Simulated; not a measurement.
# The cost of calculations on Si2H5O2Cl

Si2H5O2Cl (SMILES O[SiH](Cl)O[SiH3]) has 10 atoms, and is taken here as neutral and with spin multiplicity 3, which need not be its ground state. A run at the PBE0/def2-TZVPD level (257 basis functions) needed 56 s, on 2 threads of an Arm Neoverse V2. Every run below took under a minute.

Neighbour distances: Si–Cl 2.08 Å, Si–O 1.64 to 1.67 Å, Si–H 1.47 to 1.49 Å, O–H 0.96 Å. Single point, run with an electronic-structure code. Settings: def2-TZVPD (257 functions); unrestricted. PBE0 took 56 s on 2 threads of an Arm Neoverse V2. Result: energy −1192.11856 hartree.

Another geometry was used too. Neighbour distances: Si–Cl 2.01 Å, Si–O 1.61 to 1.63 Å, Si–H 1.44 to 1.46 Å, O–H 0.95 Å. Single point, computed with an electronic-structure code. Settings: def2-SVP (107 functions); unrestricted; no search from other starts. r²SCAN-D4 took 5.4 s on 2 threads of an Arm Neoverse V2. Result: energy −1191.94638 hartree.

The PBE0/def2-TZVPD run was launched with `dft run input.yaml --threads 2 --pin off --max-ram 4350MiB --events-out events.jsonl --progress --plain --runs-dir runs`.

Times are wall-clock times, each measured once on a host shared with other jobs, which makes it rough. The program was a development build of December 2026, and later builds may differ in speed. Unless noted, its times include a search for a lower state from other starts. The results hold for the settings shown, and need not be converged.
